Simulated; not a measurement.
What PBEsol and HSE06 cost for Cs8Pb8I3Br21

The system is a periodic cell of composition Cs8Pb8I3Br21. A run at the HSE06 level (40 atoms, 1×1×1 k mesh) took 72 s, on one NVIDIA H100 GPU and 1 thread of an AMD EPYC 7R13 (Zen 3).

Cell: 40 atoms, space group P1, edges of 11.697 Å, angles of 90°, 40.01 Å³ per atom. Single point with forces, populations and analysis of states, computed with an electronic-structure code. Settings: plane waves to 420 eV with PAW; a 1×1×1 k mesh; no spin polarisation. HSE06 took 72 s on one NVIDIA H100 GPU and 1 thread of an AMD EPYC 7R13 (Zen 3). Result: gap 2.56 eV, largest force 0.352 eV/Å.

Starting cell: 40 atoms, edges of 11.853 Å, angles of 90°, 41.63 Å³ per atom. Relaxation of the atoms and part of the cell, computed with an electronic-structure code. Further output: populations. Settings: plane waves to 420 eV with PAW; a 1×1×1 shifted k mesh; no spin polarisation; symmetry off. PBEsol took 53 s on one NVIDIA H100 GPU and 1 thread of an AMD EPYC 7R13 (Zen 3). Result: relaxed volume 40.01 Å³/atom, gap 3.01 eV.

The HSE06 run was launched with:
    dft run in.yaml --threads 1 --pin off --max-ram 30400MiB --runs-dir r --events-out ev --progress --plain --backend cuda --devices 0, --max-vram 18GiB

Each time is the wall time of a single run on a shared host, where other jobs can slow it. Other jobs may have used the GPU too. The program was a development build of December 2026, and later builds may differ in speed. Gaps are read on the k mesh, which can miss the band edges. Results belong to these settings; their convergence is not shown here.
